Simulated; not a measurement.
# How long does r²SCAN take for C3H5ClF?

C3H5ClF (SMILES CC1[Cl+]C1F) has 10 atoms, and is taken here with a charge of +1 and with spin multiplicity 1. A run at the r²SCAN-D4/def2-SVP level (99 basis functions) finished in 1.9 s, on 2 threads of an Arm Neoverse V1. Every run below took under ten seconds.

Neighbour distances: C–Cl 1.87 to 1.89 Å, C–F 1.30 Å, C–C 1.47 to 1.48 Å, C–H 1.09 Å. Single points, computed with an electronic-structure code. Each run used 2 threads of an Arm Neoverse V1.
- r²SCAN-D4 (def2-SVP, 99 functions; no search from other starts): 1.9 s; energy −676.57115 hartree
- HF (STO-3G, 34 functions): 0.16 s; energy −667.45415 hartree

No ratio is drawn from the two times, since the runs differ in settings.

The r²SCAN-D4/def2-SVP run was launched with `dft run input.yaml --threads 2 --pin off --max-ram 4350MiB --events-out events.jsonl --progress --plain --runs-dir runs`.

Times are wall-clock times, each measured once on a host shared with other jobs, which makes it rough. The program was a development build of December 2026, and later builds may differ in speed. Unless noted, its times include a search for a lower state from other starts. The results hold for the settings shown, and need not be converged.
